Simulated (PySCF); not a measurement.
# C7H15B: results and run times by method

C7H15B (SMILES C=CCB(C)CCC) has 23 atoms, and is taken here as neutral and with spin multiplicity 1. An NMR calculation at the PBE0/pcSseg-1 level (211 basis functions) took 38 s in PySCF, on 1 thread of an Arm Neoverse V2. Every run below took under a minute.

Neighbour distances: C–C 1.34 to 1.52 Å, B–C 1.57 to 1.59 Å, C–H 1.09 to 1.11 Å. NMR calculations, run with PySCF 2.14.0 (with in-house routines). Settings: pcSseg-1 (211 functions); density fitting. Each one ran with 1 thread of an Arm Neoverse V2.
- PBE0 (also field gradients): 38 s; mean C shielding 127.7 ppm, mean H shielding 29.17 ppm, HOMO–LUMO gap 6.73 eV
- ωB97X-D: 47 s; mean C shielding 128.4 ppm, mean H shielding 29.33 ppm, HOMO–LUMO gap 10.49 eV

No ratio is drawn from the two times, since the runs differ in settings.

Each time is the wall time of a single run on a host shared with other jobs, which makes it rough. Results belong to these settings; their convergence is not shown here.
